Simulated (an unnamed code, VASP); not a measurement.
# MgPtBr4: results and run times by method

The system is a crystal of composition MgPtBr4. A relaxation of cell and atoms at the r²SCAN+rVV10 level (6 atoms, 6×6×6 k mesh) finished in 1.7 min in the unnamed code, on 2 threads of an Arm Neoverse V2.

Starting cell: 6 atoms, space group I-4, edges of 6.066 Å, angles of 109.5°, 109.5° and 109.4°, 28.63 Å³ per atom. Relaxation of cell and atoms, run with the unnamed code. Further output: fields on a grid. Settings: plane waves to 500 eV with PAW; a 6×6×6 k mesh; no spin polarisation. r²SCAN+rVV10 took 1.7 min on 2 threads of an Arm Neoverse V2. Result: relaxed volume 28.31 Å³/atom, gap 2.05 eV.

The cell is the same as at the start above. Single point with forces and stress, run with VASP 6.6.1. Settings: plane waves to 600 eV with PAW (Br, Mg, Pt); a 6×6×6 k mesh; no spin polarisation; PBEsol. Result: gap 1.78 eV, pressure 0.0 GPa, largest force 0.009 eV/Å.

The r²SCAN+rVV10 run was launched with `dft run input.yaml --threads 2 --pin off --max-ram 2211MiB --backend cpu --events-out ev --progress --plain --runs-dir out`.

Each time is the wall time of a single run on a shared host, where other jobs can slow it. The unnamed code was a development build of December 2026, and later builds may differ in speed. Gaps are read on the k mesh, which can miss the band edges. The results hold for the settings shown, and need not be converged.
